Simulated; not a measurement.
# Timings for C2H6: PBE, CCSDT(Q) and more

C2H6 has 8 atoms, and is taken here as neutral and with spin multiplicity 3, which need not be its ground state. A run at the CCSDT(Q)/cc-pVDZ level (58 basis functions) finished in 7.5 s, on one NVIDIA H100 GPU and 2 threads of an AMD EPYC 7R13 (Zen 3). Every run below took under ten seconds.

Neighbour distances: C–H 1.08 to 1.14 Å. No bond of normal length joins CH4 and CH2, which come within 1.38 Å. The geometry need not be a minimum. Single points, run with an electronic-structure code. Settings: cc-pVDZ (58 functions).

| Method | Energy (hartree) | Correlation energy (hartree) | Dipole (D) | Wall time | Hardware | Notes |
| --- | --- | --- | --- | --- | --- | --- |
| PBE | −79.51869 | – | – | 0.98 s | 1 thread, AMD EPYC 7R13 (Zen 3) | unrestricted |
| B97M-V | −79.64175 | – | – | 3.6 s | 1 thread, AMD EPYC 7R13 (Zen 3) | unrestricted |
| r²SCAN | −79.59642 | – | 0.03 | 2.0 s | 1 thread, AMD EPYC 7R13 (Zen 3) | unrestricted; also forces |
| HF | −79.08083 | – | – | 0.31 s | 1 thread, AMD EPYC 7R13 (Zen 3) | unrestricted |
| B3LYP | −79.64980 | – | – | 1.1 s | 1 thread, AMD EPYC 7R13 (Zen 3) | unrestricted |
| PBE0 | −79.54121 | – | 0.08 | 1.5 s | 1 thread, AMD EPYC 7R13 (Zen 3) | unrestricted; also forces |
| ωB97M-V | −79.56932 | – | 0.16 | 4.4 s | 1 thread, AMD EPYC 7R13 (Zen 3) | unrestricted; also forces |
| B2PLYP | −79.53811 | – | – | 1.3 s | 1 thread, AMD EPYC 7R13 (Zen 3) | 2 frozen orbitals; unrestricted |
| RPA@PBE | −79.56465 | −0.50008 | – | 1.1 s | 1 thread, AMD EPYC 7R13 (Zen 3) | 2 frozen orbitals; unrestricted |
| SC-NEVPT2(4,4) | −79.34881 | – | – | 0.82 s | 1 thread, AMD EPYC 7R13 (Zen 3) | frozen core; restricted open-shell |
| CCSD(T) | −79.39986 | −0.31903 | – | 8.5 s | 1 thread, AMD EPYC 7R13 (Zen 3) | 2 frozen orbitals; unrestricted; also forces |
| CCSDT(Q) | −79.40107 | −0.32024 | – | 7.5 s | 1 × NVIDIA H100 + 2 threads, AMD EPYC 7R13 (Zen 3) | 2 frozen orbitals; unrestricted |

No ratio to PBE is drawn for the higher levels, because of different hardware or settings or searches for a lower state. CCSDT(Q) lies 1.21 millihartree below CCSD(T).

The CCSDT(Q) run was launched with `dft run in.yaml --threads 2 --pin off --events-out ev --progress --plain --max-ram 16896MiB --backend cuda --devices 0, --max-vram 18GiB`.

Each time is the wall time of a single run on a shared host, where other jobs can slow it. Other jobs may have used the GPU too. The program was a development build of December 2026, and later builds may differ in speed. Unless noted, its times include a search for a lower state from other starts. The results hold for the settings shown, and need not be converged.
